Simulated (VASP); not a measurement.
# Timings for Ba7Hf8O23: PBEsol and HSE06

The system is a supercell of composition Ba7Hf8O23. A run at the HSE06 level (38 atoms, 1×1×1 shifted k mesh) needed 16 min in VASP, with 1 MPI rank on an Intel Xeon 6975P-C (Granite Rapids).

Cell: 38 atoms, edges of 8.315 Å, angles of 90°, 15.13 Å³ per atom. Single points with forces and stress, run with VASP 6.6.1. Settings: plane waves to 520 eV with PAW (Ba_sv, Hf_pv, O); a 1×1×1 shifted k mesh; no spin polarisation; symmetry off. Hardware for each run: 1 MPI rank on an Intel Xeon 6975P-C (Granite Rapids).
- PBEsol: 3.6 min; gap 2.99 eV, pressure −1.8 GPa, largest force 0.106 eV/Å
- HSE06 (PRECFOCK = Fast; also fields on a grid): 16 min; gap 4.43 eV, pressure −1.0 GPa, largest force 0.180 eV/Å

No cost ratio is given, since the runs differ in settings. The gap is 1.44 eV wider with HSE06 than with PBEsol. The time of HSE06 includes a first step with PBE, which took 3.2 min.

Each step of the HSE06 run was launched with `mpirun -np 1 vasp_std > vasp.out`.

Times are wall-clock times, each measured once on a shared host, where other jobs can slow it. Gaps lie between the cell's highest filled and lowest empty level on the k mesh. The 1×1×1 mesh is coarse, and a denser one would cost more. Results belong to these settings; their convergence is not shown here.
